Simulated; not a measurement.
What HF and r²SCAN cost for CHAlS2

CHAlS2 (SMILES S=[C-][Al+][SH]) has 5 atoms, and is taken here as neutral and with spin multiplicity 1. A run at the r²SCAN-D4/def2-SVP level (73 basis functions) took 3.9 s, on 1 thread of an Intel Xeon at 2.5 GHz (Skylake/Cascade Lake). Every run below took under ten seconds.

Neighbour distances: Al–S 2.23 Å, C–S 1.59 Å, Al–C 2.00 Å, S–H 1.33 Å. Single points, run with an electronic-structure code. Hardware for each run: 1 thread of an Intel Xeon at 2.5 GHz (Skylake/Cascade Lake).

Method     Basis                    Energy (hartree)  Wall time  Notes
r²SCAN-D4  def2-SVP (73 functions)  −1076.98078       3.9 s      no search from other starts
HF         STO-3G (33 functions)    −1063.19550       0.82 s

No cost ratio is given, since the runs differ in settings.

The r²SCAN-D4/def2-SVP run was launched with:
    dft run input.yaml --threads 1 --pin off --max-ram 2610MiB --events-out events.jsonl --progress --plain --runs-dir runs

Times are wall-clock times, each measured once on a shared host, where other jobs can slow it. The times of the program are those of a development build of December 2026. Unless noted, its times include a search for a lower state from other starts. Results belong to these settings; their convergence is not shown here.
